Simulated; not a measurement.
How long does CCSD(T) take for C2H6BrSb?

C2H6BrSb has 10 atoms, and is taken here with a charge of +1 and with spin multiplicity 2. A run at the CCSD(T)/def2-SVP level (116 basis functions) needed 72 s, on 4 threads of an Arm Neoverse V1, building on an earlier run. Every run below took under five minutes.

Neighbour distances: Sb–Br 2.57 Å, C–Sb 2.19 Å, C–H 1.10 Å. Single points, run with an electronic-structure code. Settings: unrestricted; no search from other starts; core potential; started from an earlier run. Each one ran with 4 threads of an Arm Neoverse V1.

Method     Basis                      Energy (hartree)  Correlation energy (hartree)  Wall time  Notes
PBE-D4     def2-TZVP (196 functions)  −2893.49168       –                             4.5 s
r²SCAN-D4  def2-TZVP (196 functions)  −2894.01589       –                             12 s
PBE0-D4    def2-TZVP (196 functions)  −2893.59702       –                             7.5 s
CCSD(T)    def2-SVP (116 functions)   −2890.94384       −0.68813                      72 s       15 frozen orbitals

No ratio to PBE-D4/def2-TZVP is drawn for r²SCAN-D4/def2-TZVP, PBE0-D4/def2-TZVP or CCSD(T)/def2-SVP, because of different settings or a start from an earlier run.

The CCSD(T)/def2-SVP run was launched with:
    dft run in.yaml --threads 4 --pin off --events-out ev --progress --plain --max-ram 3916MiB

Times are wall-clock times, each measured once on a shared host, where other jobs can slow it. The program was a development build of December 2026, and later builds may differ in speed. The results hold for the settings shown, and need not be converged.
